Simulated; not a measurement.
# What PBEsol and HSE06 cost for B32P31

The system is a supercell of composition B32P31 with a charge of −1 per cell. A run at the HSE06 level (63 atoms, 1×1×1 shifted k mesh) finished in 2.0 min, on 7 threads of an Arm Neoverse V2. Every run below took under five minutes.

Cell: 63 atoms, edges of 9.040 Å, angles of 90°, 11.73 Å³ per atom. Single point with forces, populations and analysis of states, run with an electronic-structure code. Settings: plane waves to 420 eV with PAW; a 1×1×1 shifted k mesh; no spin polarisation; symmetry off. HSE06 took 2.0 min on 7 threads of an Arm Neoverse V2. Result: largest force 0.123 eV/Å.

At one k point in this cell, the results of HSE06 may be off.

Starting cell: 63 atoms, edges of 9.040 Å, angles of 90°, 11.73 Å³ per atom. Its atoms' positions may differ from those above. Relaxation of the atoms, computed with an electronic-structure code. Further output: populations. Settings: plane waves to 420 eV with PAW; a 1×1×1 shifted k mesh; no spin polarisation; symmetry off. PBEsol took 26 s on 7 threads of an Arm Neoverse V2. Result: gap 0.15 eV.

The HSE06 run was launched with `dft run in.yaml --threads 7 --pin off --max-ram 13300MiB --runs-dir r --events-out ev --progress --plain`.

Each time is the wall time of a single run on a shared host, where other jobs can slow it. The times of the program are those of a development build of December 2026. Gaps lie between the cell's highest filled and lowest empty level on the k mesh. Results belong to these settings; their convergence is not shown here.
